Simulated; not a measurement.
# How long does r²SCAN take for Sc2Te3?

The system is a crystal of composition Sc2Te3. A relaxation of cell and atoms at the r²SCAN+rVV10 level (5 atoms, 6×6×2 k mesh) took 2.6 min, on 2 threads of an Intel Xeon at 2.5 GHz (Skylake/Cascade Lake). Every run below took under five minutes.

Starting cell: 5 atoms, space group P-3m1, edges of 4.075, 4.075 and 10.284 Å, angles of 90°, 90° and 120°, 29.57 Å³ per atom. Relaxation of cell and atoms, run with an electronic-structure code. Settings: plane waves to 500 eV with PAW; a 6×6×2 k mesh; no spin polarisation. r²SCAN+rVV10 took 2.6 min on 2 threads of an Intel Xeon at 2.5 GHz (Skylake/Cascade Lake). Result: relaxed volume 30.58 Å³/atom, gap 0.70 eV.

Starting cell: 5 atoms, space group P-3m1, edges of 4.854, 4.854 and 7.547 Å, angles of 90°, 90° and 120°, 30.79 Å³ per atom. Relaxation of cell and atoms, computed with an electronic-structure code. Settings: plane waves to 420 eV with PAW; a 6×6×4 k mesh; no spin polarisation. PBEsol took 2.9 min on 2 threads of an Intel Xeon at 2.5 GHz (Skylake/Cascade Lake). Result: relaxed volume 29.57 Å³/atom, gap 0.20 eV.

The r²SCAN+rVV10 run was launched with `dft run input.yaml --threads 2 --pin off --max-ram 2211MiB --backend cpu --events-out ev --progress --plain --runs-dir out`.

Each time is the wall time of a single run on a shared host, where other jobs can slow it. The program was a development build of December 2026, and later builds may differ in speed. Gaps are read on the k mesh, which can miss the band edges. The results hold for the settings shown, and need not be converged.
